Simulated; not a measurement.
# C2H8AlBO3: results and run times by method

C2H8AlBO3 (SMILES [CH3][Al]([CH3])[O]B(O)O) has 15 atoms, and is taken here as neutral and with spin multiplicity 1. A run at the CCSD(T)/def2-TZVPP level (340 basis functions) needed 8.0 s, on one NVIDIA H100 GPU and 2 threads of an AMD EPYC 7R13 (Zen 3). Every run below took under ten seconds.

Neighbour distances include: Al–O 1.71 Å, Al–C 1.94 Å, B–O 1.35 to 1.37 Å, O–H 0.96 Å. Single points, run with an electronic-structure code. Hardware for each run: one NVIDIA H100 GPU and 2 threads of an AMD EPYC 7R13 (Zen 3).

| Method | Basis | Energy (hartree) | Correlation energy (hartree) | HOMO–LUMO gap (eV) | Dipole (D) | Wall time | Notes |
| --- | --- | --- | --- | --- | --- | --- | --- |
| PBE-D4 | def2-TZVPP (340 functions) | −573.84947 | – | 5.44 | 0.86 | 2.3 s | also forces |
| r²SCAN-D4 | def2-TZVPP (340 functions) | −574.17888 | – | 6.08 | 0.87 | 2.6 s | also forces |
| PBE0-D4 | def2-TZVPP (340 functions) | −573.89414 | – | 7.53 | – | 2.2 s |  |
| ωB97M-V | def2-TZVPP (340 functions) | −574.24127 | – | 11.29 | 0.88 | 3.7 s | also forces |
| ωB97X-V | def2-TZVPP (340 functions) | −574.23065 | – | 11.79 | – | 2.7 s |  |
| B2PLYP | def2-TZVPP (340 functions) | −574.01976 | – | – | – | 2.6 s | 11 frozen orbitals |
| MP2 | def2-QZVPP (652 functions) | −573.34711 | −1.32959 | – | – | 4.0 s | 11 frozen orbitals |
| CCSD(T) | def2-TZVPP (340 functions) | −573.31767 | −1.32336 | – | – | 8.0 s | 11 frozen orbitals |

No ratio to PBE-D4/def2-TZVPP is drawn for the higher levels, because of different settings or a GPU on a shared host.

The CCSD(T)/def2-TZVPP run was launched with `dft run in.yaml --threads 2 --pin off --events-out ev --progress --plain --max-ram 22528MiB --backend cuda --devices 0, --max-vram 18GiB`.

Each time is the wall time of a single run on a host shared with other jobs, which makes it rough. Other jobs may have used the GPU too. The program was a development build of December 2026, and later builds may differ in speed. Unless noted, its times include a search for a lower state from other starts. Results belong to these settings; their convergence is not shown here.
